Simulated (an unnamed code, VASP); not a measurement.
The cost of calculations on B17SnN18

The system is a supercell of composition B17SnN18. A run at the HSE06 level (36 atoms, 1×1×1 shifted k mesh) finished in 22 s in the unnamed code, on 8 threads of an Intel Xeon Platinum 8488C (Sapphire Rapids), building on an earlier run.

Cell: 36 atoms, edges of 7.465, 7.465 and 6.495 Å, angles of 90°, 90° and 120°, 8.71 Å³ per atom. Single points with forces, run with the unnamed code. Settings: a 1×1×1 shifted k mesh; spin-polarised; total moment held. Each one ran with 8 threads of an Intel Xeon Platinum 8488C (Sapphire Rapids).

Method  Basis                         Gap (eV)  Largest force (eV/Å)  Net moment (μB)  Wall time  Notes
PBE     PAW (an earlier set), 550 eV  0.51      0.017                 1.00             2.6 s
r²SCAN  PAW (an earlier set), 500 eV  0.93      0.561                 1.00             4.2 s
HSE06   PAW (an earlier set), 420 eV  1.61      0.741                 1.00             22 s       started from an earlier run; also populations, field gradients and analysis of states

No ratio to PBE is drawn for r²SCAN or HSE06, since the runs differ in settings.

The cell is the same as above. Single points with forces, stress and populations, computed with VASP 6.6.1. Settings: plane waves to 520 eV with PAW (B, N, Sn_d); a 1×1×1 shifted k mesh; spin-polarised; total moment held.

Method  Pressure (GPa)  Largest force (eV/Å)  Net moment (μB)  Hardware                                               Notes
PBE     10.2            0.257                 1.00             1 MPI rank, Intel Xeon Platinum 8259CL (Cascade Lake)
HSE06   4.1             0.706                 1.00             1 × NVIDIA H100 + 1 MPI rank, AMD EPYC 7R13 (Zen 3)    PRECFOCK = Fast; symmetry off; also field gradients

The HSE06 (unnamed code) run was launched with:
    dft run input.yaml --threads 8 --pin off --max-ram 18841MiB --backend cpu --events-out ev --progress --plain --runs-dir out

Each time is the wall time of a single run on a shared host, where other jobs can slow it. The times of the unnamed code are those of a development build of December 2026. With spin, its times can include a search for a lower state. Gaps lie between the cell's highest filled and lowest empty level on the k mesh. The 1×1×1 mesh is coarse, and a denser one would cost more. Results belong to these settings; their convergence is not shown here.
